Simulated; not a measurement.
Cu4Bi2S at 2 levels of theory: results, times and hardware

The system is a crystal of composition Cu4Bi2S. A run at the r²SCAN level (7 atoms, 12×12×4 k mesh) needed 74 s, on 1 thread of an Arm Neoverse V1.

Cell: 7 atoms, space group P-3m1, edges of 4.119, 4.119 and 9.137 Å, angles of 90°, 90° and 120°, 19.17 Å³ per atom. Single points with forces and stress, computed with an electronic-structure code. Settings: no spin polarisation. Each one ran with 1 thread of an Arm Neoverse V1.

Method  Basis        k mesh   Gap (eV)  Pressure (GPa)  Largest force (eV/Å)  Wall time
PBE     PAW, 420 eV  6×6×4    none      0.1             0.009                 12 s
r²SCAN  PAW, 500 eV  12×12×4  none      −2.8            0.269                 74 s

No ratio is drawn from the two times, since the runs differ in settings.

The r²SCAN run was launched with:
    dft run input.yaml --threads 1 --pin off --max-ram 2560MiB --backend cpu --events-out ev --progress --plain --runs-dir out

Times are wall-clock times, each measured once on a host shared with other jobs, which makes it rough. The program was a development build of December 2026, and later builds may differ in speed. Results belong to these settings; their convergence is not shown here.
